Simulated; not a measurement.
# NbSi at 9 levels of theory: results, times and hardware

NbSi has 2 atoms, and is taken here with a charge of +1 and with spin multiplicity 1. A run at the B2PLYP/def2-QZVPP level (151 basis functions) finished in 15 s, on one NVIDIA H100 GPU and 2 threads of an AMD EPYC 7R13 (Zen 3). Every run below took under five minutes.

Neighbour distances: Nb–Si 2.29 Å. Single points, computed with an electronic-structure code. Settings: def2-QZVPP (151 functions); unrestricted; core potential.

| Method | Energy (hartree) | Wall time | Hardware | Notes |
| --- | --- | --- | --- | --- |
| BLYP | −346.03915 | 24 s | 1 × NVIDIA H100 + 2 threads, AMD EPYC 7R13 (Zen 3) |  |
| PBE | −345.92584 | 7.5 s | 1 × NVIDIA H100 + 2 threads, AMD EPYC 7R13 (Zen 3) |  |
| B97M-V | −345.97638 | 20 s | 1 × NVIDIA H100 + 2 threads, AMD EPYC 7R13 (Zen 3) |  |
| r²SCAN | −346.04756 | 27 s | 1 × NVIDIA H100 + 2 threads, AMD EPYC 7R13 (Zen 3) |  |
| HF | −344.97852 | 62 s | 1 thread, AMD EPYC 7R13 (Zen 3) |  |
| B3LYP | −346.08622 | 4.4 s | 1 × NVIDIA H100 + 2 threads, AMD EPYC 7R13 (Zen 3) |  |
| PBE0 | −345.91496 | 4.3 s | 1 × NVIDIA H100 + 2 threads, AMD EPYC 7R13 (Zen 3) |  |
| ωB97M-V | −345.93507 | 19 s | 1 × NVIDIA H100 + 2 threads, AMD EPYC 7R13 (Zen 3) |  |
| B2PLYP | −345.76117 | 15 s | 1 × NVIDIA H100 + 2 threads, AMD EPYC 7R13 (Zen 3) | 9 frozen orbitals |

No ratio to PBE is drawn for the higher levels, because of searches for a lower state. ⟨S²⟩ of the unrestricted determinant reaches 2.36, against 0.00 for a pure spin state.

The B2PLYP run was launched with `dft run in.yaml --threads 2 --pin off --events-out ev --progress --plain --max-ram 15360MiB --backend cuda --devices 0, --max-vram 18GiB`.

Each time is the wall time of a single run on a host shared with other jobs, which makes it rough. Other jobs may have used the GPU too. The times of the program are those of a development build of December 2026. Unless noted, its times include a search for a lower state from other starts. The results hold for the settings shown, and need not be converged.
